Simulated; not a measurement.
# What HF and r²SCAN cost for BGePH4F

BGePH4F (SMILES [BH3-][Ge+]([F])[PH]) has 8 atoms, and is taken here as neutral and with spin multiplicity 2. A run at the r²SCAN-D4/def2-SVP level (98 basis functions) took 3.3 s, on 2 threads of an Intel Xeon Platinum 8259CL (Cascade Lake). Every run below took under ten seconds.

Neighbour distances include: Ge–P 2.38 Å, Ge–F 1.83 Å, B–Ge 2.21 Å, P–H 1.40 Å. Single points, run with an electronic-structure code. Settings: unrestricted. Each one ran with 2 threads of an Intel Xeon Platinum 8259CL (Cascade Lake).

| Method | Basis | Energy (hartree) | Wall time | Notes |
| --- | --- | --- | --- | --- |
| r²SCAN-D4 | def2-SVP (98 functions) | −2544.85748 | 3.3 s | no search from other starts |
| HF | STO-3G (41 functions) | −2513.33945 | 1.1 s |  |

No ratio is drawn from the two times, since the runs differ in settings.

The r²SCAN-D4/def2-SVP run was launched with `dft run input.yaml --threads 2 --pin off --max-ram 4350MiB --events-out events.jsonl --progress --plain --runs-dir runs`.

Times are wall-clock times, each measured once on a host shared with other jobs, which makes it rough. The times of the program are those of a development build of December 2026. Unless noted, its times include a search for a lower state from other starts. Results belong to these settings; their convergence is not shown here.
